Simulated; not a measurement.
# What PBE and HSE06 cost for B16P15

The system is a supercell of composition B16P15 with a charge of +3 per cell. A run at the HSE06 level (31 atoms, 1×1×1 shifted k mesh) needed 19 s, on one NVIDIA H100 GPU and 2 threads of an AMD EPYC 7R13 (Zen 3).

Cell: 31 atoms, edges of 7.878 Å, angles of 109.5°, 12.14 Å³ per atom. Single points with forces, computed with an electronic-structure code. Settings: no spin polarisation. Each run used one NVIDIA H100 GPU and 2 threads of an AMD EPYC 7R13 (Zen 3).

| Method | Basis | k mesh | Gap (eV) | Largest force (eV/Å) | Wall time |
| --- | --- | --- | --- | --- | --- |
| LDA | PAW (an earlier set), 420 eV | 1×1×1 shifted | 0.63 | 0.107 | 5.8 s |
| PBE | PAW (an earlier set), 420 eV | 2×2×2 shifted | 0.77 | 0.209 | 5.8 s |
| r²SCAN | PAW (an earlier set), 500 eV | 1×1×1 shifted | 0.92 | 0.054 | 14 s |
| HSE06 | PAW (an earlier set), 420 eV | 1×1×1 shifted | – | 0.082 | 19 s |

No ratio to PBE is drawn for r²SCAN or HSE06, since the runs differ in settings. At one k point in this cell, the results of HSE06 may be off.

Each time is the wall time of a single run on a shared host, where other jobs can slow it. Other jobs may have used the GPU too. The program was a development build of December 2026, and later builds may differ in speed. Gaps lie between the cell's highest filled and lowest empty level on the k mesh. The 1×1×1 mesh is coarse, and a denser one would cost more. Results belong to these settings; their convergence is not shown here.
